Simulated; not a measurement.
# Timings for Mo3Si: PBE and r²SCAN

The system is a crystal of composition Mo3Si. A relaxation of cell and atoms at the r²SCAN level (4 atoms, 6×6×4 k mesh) needed 38 s, on 1 thread of an Arm Neoverse V2. Every run below took under a minute.

Starting cell: 4 atoms, space group P6/mmm, edges of 4.031, 4.031 and 4.254 Å, angles of 90°, 90° and 120°, 14.97 Å³ per atom. Relaxations of cell and atoms, computed with an electronic-structure code. Settings: a 6×6×4 k mesh; no spin polarisation.

| Method | Basis | Relaxed volume (Å³/atom) | Gap (eV) | Wall time | Hardware |
| --- | --- | --- | --- | --- | --- |
| PBE | PAW, 420 eV | 19.24 | none | 7.8 s | 1 thread, Intel Xeon 6975P-C (Granite Rapids) |
| r²SCAN | PAW, 500 eV | 19.00 | none | 38 s | 1 thread, Arm Neoverse V2 |

No ratio is drawn from the two times, since the runs differ in hardware and settings.

The r²SCAN run was launched with `dft run input.yaml --threads 1 --pin off --max-ram 3072MiB --backend cpu --events-out ev --progress --plain --runs-dir out`.

Times are wall-clock times, each measured once on a shared host, where other jobs can slow it. The times of the program are those of a development build of December 2026. Results belong to these settings; their convergence is not shown here.
